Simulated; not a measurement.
# The cost of calculations on TcO3Cl

TcO3Cl has 5 atoms, and is taken here as neutral and with spin multiplicity 3, which need not be its ground state. A run at the PBE0-D4/def2-TZVP level (170 basis functions) finished in 6.0 s, on 4 threads of an Intel Xeon 6975P-C (Granite Rapids). Every run below took under a minute.

Neighbour distances: Tc–Cl 2.24 Å, Tc–O 1.67 Å. Single points, computed with an electronic-structure code. Settings: def2-TZVP (170 functions); unrestricted; no search from other starts; core potential. Each one ran with 4 threads of an Intel Xeon 6975P-C (Granite Rapids).

| Method | Energy (hartree) | Wall time | Notes |
| --- | --- | --- | --- |
| PBE-D4 | −766.45399 | 3.5 s | started from an earlier run |
| r²SCAN-D4 | −766.71933 | 16 s | started from an earlier run |
| PBE0-D4 | −766.37911 | 6.0 s |  |

No ratio to PBE-D4 is drawn for r²SCAN-D4 or PBE0-D4, because of different settings or a start from an earlier run.

The PBE0-D4 run was launched with `dft run in.yaml --threads 4 --pin off --events-out ev --progress --plain --max-ram 3916MiB`.

Times are wall-clock times, each measured once on a shared host, where other jobs can slow it. The times of the program are those of a development build of December 2026. Results belong to these settings; their convergence is not shown here.
